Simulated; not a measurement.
# Cd17S16: results and run times by method

The system is a supercell of composition Cd17S16 with a charge of +2 per cell. A run at the HSE06 level (33 atoms, 1×1×1 shifted k mesh) finished in 33 s, on one NVIDIA H100 GPU and 4 threads of an AMD EPYC 7R13 (Zen 3).

Cell: 33 atoms, edges of 8.247, 8.247 and 13.421 Å, angles of 90°, 90° and 120°, 23.96 Å³ per atom. Single points with forces, populations and analysis of states, computed with an electronic-structure code. Settings: a 1×1×1 shifted k mesh; no spin polarisation; symmetry off.

| Method | Basis | Gap (eV) | Largest force (eV/Å) | Wall time | Hardware |
| --- | --- | --- | --- | --- | --- |
| r²SCAN | PAW, 500 eV | 2.64 | 0.093 | 38 s | 4 threads, AMD EPYC 7R13 (Zen 3) |
| HSE06 | PAW, 420 eV | – | 0.151 | 33 s | 1 × NVIDIA H100 + 4 threads, AMD EPYC 7R13 (Zen 3) |

No cost ratio is given, since the runs differ in hardware and settings. At one k point in this cell, the results of HSE06 may be off.

The HSE06 run was launched with `dft run in.yaml --threads 4 --pin off --max-ram 61750MiB --runs-dir r --events-out ev --progress --plain --backend cuda --devices 0, --max-vram 37GiB`.

Times are wall-clock times, each measured once on a host shared with other jobs, which makes it rough. Other jobs may have used the GPU too. The program was a development build of December 2026, and later builds may differ in speed. Gaps lie between the cell's highest filled and lowest empty level on the k mesh. The 1×1×1 mesh is coarse, and a denser one would cost more. The results hold for the settings shown, and need not be converged.
